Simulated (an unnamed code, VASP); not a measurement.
# The cost of calculations on MgPb2Se3

The system is a crystal of composition MgPb2Se3. A relaxation of cell and atoms at the r²SCAN+rVV10 level (6 atoms, 6×6×6 k mesh) took 61 min in VASP, with 1 MPI rank on an Intel Xeon.

Starting cell: 6 atoms, space group P6/mmm, edges of 7.621, 7.621 and 3.774 Å, angles of 90°, 90° and 120°, 31.63 Å³ per atom. Relaxation of cell and atoms, run with VASP 6.6.1. Settings: plane waves to 660 eV with PAW (Mg, Pb_d, Se); a 6×6×6 k mesh; no spin polarisation. r²SCAN+rVV10 took 61 min with 1 MPI rank on an Intel Xeon. Result: relaxed volume 32.43 Å³/atom, no gap.

The time of r²SCAN+rVV10 includes a first relaxation with PBE, which took 11 min.

Starting cell: 6 atoms, space group P6/mmm, edges of 7.199, 7.199 and 3.973 Å, angles of 90°, 90° and 120°, 29.71 Å³ per atom. Relaxation of cell and atoms, run with the unnamed code. Settings: plane waves to 420 eV with PAW; a 6×6×6 k mesh; no spin polarisation; PBEsol. Result: relaxed volume 31.63 Å³/atom, no gap.

Each step of the r²SCAN+rVV10 run was launched with `mpirun -np 1 vasp_std > vasp.out`.

Each time is the wall time of a single run on a host shared with other jobs, which makes it rough. The unnamed code was a development build of December 2026. Results belong to these settings; their convergence is not shown here.
